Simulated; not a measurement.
# What PBE and CCSD(T) cost for SiTe4

SiTe4 has 5 atoms, and is taken here as neutral and with spin multiplicity 1. A run at the CCSD(T)/def2-SVP level (122 basis functions) finished in 37 s, on 4 threads of an Arm Neoverse V1, building on an earlier run. Every run below took under a minute.

Neighbour distances: Te–Te 2.72 to 2.81 Å, Si–Te 2.65 to 2.75 Å. Single points, computed with an electronic-structure code. Settings: no search from other starts; core potential; started from an earlier run. Hardware for each run: 4 threads of an Arm Neoverse V1.
- PBE-D4 (def2-TZVP, 237 functions; also forces): 4.7 s; energy −1361.58153 hartree, HOMO–LUMO gap 1.05 eV, dipole 1.43 D
- r²SCAN-D4 (def2-TZVP, 237 functions): 9.0 s; energy −1362.11734 hartree, HOMO–LUMO gap 1.24 eV
- HF (def2-TZVP, 237 functions): 9.0 s; energy −1357.03330 hartree, HOMO–LUMO gap 7.22 eV
- PBE0-D4 (def2-TZVP, 237 functions): 10 s; energy −1361.66027 hartree, HOMO–LUMO gap 2.50 eV
- PBE-QIDH (def2-TZVP, 237 functions; 21 frozen orbitals): 15 s; energy −1360.89675 hartree
- CCSD(T) (def2-SVP, 122 functions; 21 frozen orbitals): 37 s; energy −1357.49730 hartree, correlation energy −0.61159 hartree

No ratio to PBE-D4/def2-TZVP is drawn for the higher levels, since the runs differ in settings.

The CCSD(T)/def2-SVP run was launched with `dft run in.yaml --threads 4 --pin off --events-out ev --progress --plain --max-ram 4787MiB`.

Each time is the wall time of a single run on a shared host, where other jobs can slow it. The times of the program are those of a development build of December 2026. The results hold for the settings shown, and need not be converged.
